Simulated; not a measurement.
# What LDA and CCSD(T) cost for CH5ClGeOS

CH5ClGeOS (SMILES [CH3][Ge]([OH])([SH])[Cl]) has 10 atoms, and is taken here as neutral and with spin multiplicity 1. A run at the CCSD(T)/def2-TZVPP level (264 basis functions) took 5.1 min, on 4 threads of an Arm Neoverse V2. Every run below took under ten minutes.

Neighbour distances include: Ge–Cl 2.16 Å, Ge–S 2.22 Å, Ge–O 1.77 Å, Ge–C 1.93 Å. Single points, computed with an electronic-structure code. Each run used 4 threads of an Arm Neoverse V2.

| Method | Basis | Energy (hartree) | Correlation energy (hartree) | HOMO–LUMO gap (eV) | Dipole (D) | Wall time | Notes |
| --- | --- | --- | --- | --- | --- | --- | --- |
| LDA | def2-TZVPP (264 functions) | −3044.99162 | – | 5.10 | – | 1.6 s |  |
| revPBE-D4 | def2-TZVPP (264 functions) | −3051.59975 | – | 5.29 | – | 2.5 s |  |
| B97M-V | def2-TZVPP (264 functions) | −3051.30371 | – | 6.01 | – | 12 s |  |
| r²SCAN-D4 | def2-TZVPP (264 functions) | −3051.81041 | – | 5.86 | 2.06 | 6.0 s | also forces |
| HSE06-D4 | def2-TZVPP (264 functions) | −3051.23986 | – | 6.76 | – | 4.9 s |  |
| PBE0-D4 | def2-TZVPP (264 functions) | −3051.26056 | – | 7.53 | – | 4.4 s |  |
| r²SCANh-D4 | def2-TZVPP (264 functions) | −3051.79336 | – | 6.69 | – | 7.5 s |  |
| B2PLYP | def2-TZVPP (264 functions) | −3051.22220 | – | – | – | 7.0 s | 21 frozen orbitals |
| MP2 | ANO-RCC-VTZP (241 functions) | −3073.86119 | −1.30948 | – | – | 7.5 s | 21 frozen orbitals; density fitting; also forces |
| RPA@PBE | def2-TZVPP (264 functions) | −3049.82128 | −1.65711 | – | – | 6.5 s | 21 frozen orbitals |
| CCSD(T) | def2-TZVPP (264 functions) | −3049.36454 | −1.12443 | – | – | 5.1 min | 21 frozen orbitals |

With matching settings and hardware, B2PLYP/def2-TZVPP took about 4.5 times as long as LDA/def2-TZVPP, RPA@PBE/def2-TZVPP about 4.2 times and CCSD(T)/def2-TZVPP about 200 times. No ratio to LDA/def2-TZVPP is drawn for r²SCAN-D4/def2-TZVPP or MP2/ANO-RCC-VTZP, since the runs differ in settings.

The CCSD(T)/def2-TZVPP run was launched with `dft run in.yaml --threads 4 --pin off --events-out ev --progress --plain --max-ram 10444MiB`.

Times are wall-clock times, each measured once on a host shared with other jobs, which makes it rough. The program was a development build of December 2026, and later builds may differ in speed. Unless noted, its times include a search for a lower state from other starts. Results belong to these settings; their convergence is not shown here.
